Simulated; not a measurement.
# The cost of calculations on C2H6GeOSi

C2H6GeOSi (SMILES C#C[SiH2][GeH2][OH]) has 11 atoms, and is taken here as neutral and with spin multiplicity 1. A run at the CCSD(T)/def2-SVP level (122 basis functions) finished in 20 s, on 2 threads of an Intel Xeon Platinum 8488C (Sapphire Rapids). Every run below took under a minute.

Neighbour distances include: Ge–Si 2.39 Å, Ge–O 1.79 Å, Si–C 1.84 Å, C–C 1.22 Å. Single points, computed with an electronic-structure code. Each one ran with 2 threads of an Intel Xeon Platinum 8488C (Sapphire Rapids).

| Method | Basis | Energy (hartree) | Correlation energy (hartree) | Wall time | Notes |
| --- | --- | --- | --- | --- | --- |
| MP2 | def2-TZVPP (267 functions) | −2519.35770 | −0.92608 | 9.9 s | 17 frozen orbitals |
| CCSD(T) | def2-SVP (122 functions) | −2518.70969 | −0.83397 | 20 s | 17 frozen orbitals |

No cost ratio is given, since the runs differ in settings.

Another geometry was used too. Neighbour distances include: Ge–Si 2.35 Å, Ge–O 1.76 Å, Si–C 1.85 Å, C–C 1.20 Å. Single point, run with an electronic-structure code. Settings: def2-SVP (122 functions); no search from other starts. r²SCAN-D4 took 1.8 s on 2 threads of an Intel Xeon Platinum 8488C (Sapphire Rapids). Result: energy −2520.89743 hartree, HOMO–LUMO gap 5.53 eV.

The CCSD(T)/def2-SVP run was launched with `dft run input.yaml --threads 2 --pin off --max-ram 5220MiB --events-out events.jsonl --progress --plain --runs-dir runs`.

Times are wall-clock times, each measured once on a shared host, where other jobs can slow it. The times of the program are those of a development build of December 2026. Unless noted, its times include a search for a lower state from other starts. The results hold for the settings shown, and need not be converged.
